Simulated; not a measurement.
# How long does HSE06 take for RbPO2F2?

The system is a periodic cell of composition RbPO2F2. A run at the HSE06 level (24 atoms, 2×4×2 k mesh) took 2.9 min, on 6 threads of an AMD EPYC 9R45 (Zen 5).

Cell: 24 atoms, space group Pnma, edges of 7.921, 6.572 and 7.720 Å, angles of 90°, 16.74 Å³ per atom. Single points with forces, stress, DOS, Bader charges, populations and fields on a grid, run with an electronic-structure code. Settings: no spin polarisation. Each one ran with 6 threads of an AMD EPYC 9R45 (Zen 5).
- r²SCAN (plane waves to 500 eV with PAW (an earlier set); 4×4×4 mesh; also bands on a path): 53 s; gap 6.16 eV, pressure 0.0 GPa, largest force 0.004 eV/Å
- HSE06 (plane waves to 420 eV with PAW (an earlier set); 2×4×2 mesh; also bands on a path): 2.9 min; gap 7.30 eV, pressure 0.1 GPa, largest force 0.304 eV/Å
- PBE0 (plane waves to 420 eV with PAW (an earlier set); 2×4×2 mesh): 85 s; gap 8.07 eV, pressure 0.1 GPa, largest force 0.319 eV/Å

No ratio to r²SCAN is drawn for HSE06 or PBE0, since the runs differ in settings.

Starting cell: 24 atoms, space group Pnma, edges of 8.165, 6.464 and 7.786 Å, angles of 90°, 17.12 Å³ per atom. Relaxation of cell and atoms, computed with an electronic-structure code. Settings: plane waves to 500 eV with PAW (an earlier set); a 4×4×4 k mesh; no spin polarisation. r²SCAN took 1.8 min on 6 threads of an AMD EPYC 9R45 (Zen 5). Result: relaxed volume 16.74 Å³/atom, gap 6.16 eV.

The HSE06 run was launched with `dft run input.yaml --threads 6 --pin off --max-ram 14336MiB --backend cpu --events-out ev --progress --plain --runs-dir out`.

Times are wall-clock times, each measured once on a host shared with other jobs, which makes it rough. The times of the program are those of a development build of December 2026. Gaps are read on the k mesh, which can miss the band edges. The results hold for the settings shown, and need not be converged.
